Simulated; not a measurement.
# Timings for C3H10SSi2: HF and r²SCAN

C3H10SSi2 (SMILES C=C(C[SiH3])S[SiH3]) has 16 atoms, and is taken here as neutral and with spin multiplicity 1. A run at the r²SCAN-D4/def2-SVP level (146 basis functions) needed 3.3 s, on 2 threads of an Intel Xeon at 2.7 GHz. Every run below took under ten seconds.

Neighbour distances include: Si–S 2.14 Å, C–S 1.78 Å, Si–C 1.91 Å, C–C 1.32 to 1.49 Å. Single points, run with an electronic-structure code. Each run used 2 threads of an Intel Xeon at 2.7 GHz.

| Method | Basis | Energy (hartree) | HOMO–LUMO gap (eV) | Wall time | Notes |
| --- | --- | --- | --- | --- | --- |
| r²SCAN-D4 | def2-SVP (146 functions) | −1096.94918 | 4.81 | 3.3 s | no search from other starts |
| HF | STO-3G (52 functions) | −1082.41620 | – | 0.49 s |  |

No cost ratio is given, since the runs differ in settings.

The r²SCAN-D4/def2-SVP run was launched with `dft run input.yaml --threads 2 --pin off --max-ram 5220MiB --events-out events.jsonl --progress --plain --runs-dir runs`.

Each time is the wall time of a single run on a host shared with other jobs, which makes it rough. The program was a development build of December 2026, and later builds may differ in speed. Unless noted, its times include a search for a lower state from other starts. The results hold for the settings shown, and need not be converged.
